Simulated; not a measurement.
# C3H10PSi at 3 levels of theory: results, times and hardware

C3H10PSi (SMILES [SiH3]C1CC[PH2+]1) has 15 atoms, and is taken here with a charge of +1 and with spin multiplicity 1. A run at the CCSD(T)/def2-SVP level (128 basis functions) finished in 19 s, on 2 threads of an Intel Xeon at 2.7 GHz.

Neighbour distances include: C–P 1.83 Å, Si–C 1.94 Å, C–C 1.56 to 1.58 Å, P–H 1.41 Å. Single points, computed with an electronic-structure code. Each run used 2 threads of an Intel Xeon at 2.7 GHz.
- MP2 (def2-TZVPP, 317 functions; 13 frozen orbitals): 11 s; energy −749.68733 hartree, correlation energy −0.78206 hartree
- CCSD(T) (def2-SVP, 128 functions; 13 frozen orbitals): 19 s; energy −749.28159 hartree, correlation energy −0.73288 hartree

No cost ratio is given, since the runs differ in settings.

Another geometry was used too. Neighbour distances include: C–P 1.81 to 1.82 Å, Si–C 1.95 Å, C–C 1.55 to 1.56 Å, P–H 1.38 Å. Single point, computed with an electronic-structure code. Settings: def2-SVP (128 functions); no search from other starts. r²SCAN-D4 took 3.3 s on 2 threads of an Intel Xeon at 2.7 GHz. Result: energy −750.47562 hartree.

The CCSD(T)/def2-SVP run was launched with `dft run input.yaml --threads 2 --pin off --max-ram 4350MiB --events-out events.jsonl --progress --plain --runs-dir runs`.

Times are wall-clock times, each measured once on a shared host, where other jobs can slow it. The times of the program are those of a development build of December 2026. Unless noted, its times include a search for a lower state from other starts. Results belong to these settings; their convergence is not shown here.
